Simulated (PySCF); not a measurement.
# How long does PBE0 take for C4H6OSi?

C4H6OSi (SMILES CC#C[SiH2]C=O) has 12 atoms, and is taken here as neutral and with spin multiplicity 1. An NMR calculation at the PBE0/6-311+G(2d,p) level (206 basis functions) took 18 s in PySCF, on 1 thread of an Arm Neoverse V1.

Neighbour distances include: Si–C 1.84 to 1.92 Å, C–O 1.20 Å, C–C 1.21 to 1.44 Å, Si–H 1.46 to 1.47 Å. NMR calculations, run with PySCF 2.14.0 (with in-house routines). Settings: density fitting. Each one ran with 1 thread of an Arm Neoverse V1.
- PW91 (aug-pcSseg-1, 217 functions; also field gradients and a triplet excitation): 36 s; mean C shielding 70.2 ppm, mean H shielding 26.87 ppm, HOMO–LUMO gap 2.83 eV
- PBE0 (6-311+G(2d,p), 206 functions): 18 s; mean C shielding 79.3 ppm, mean H shielding 27.26 ppm, HOMO–LUMO gap 5.37 eV

No cost ratio is given, since the runs differ in settings.

Each time is the wall time of a single run on a shared host, where other jobs can slow it. Results belong to these settings; their convergence is not shown here.
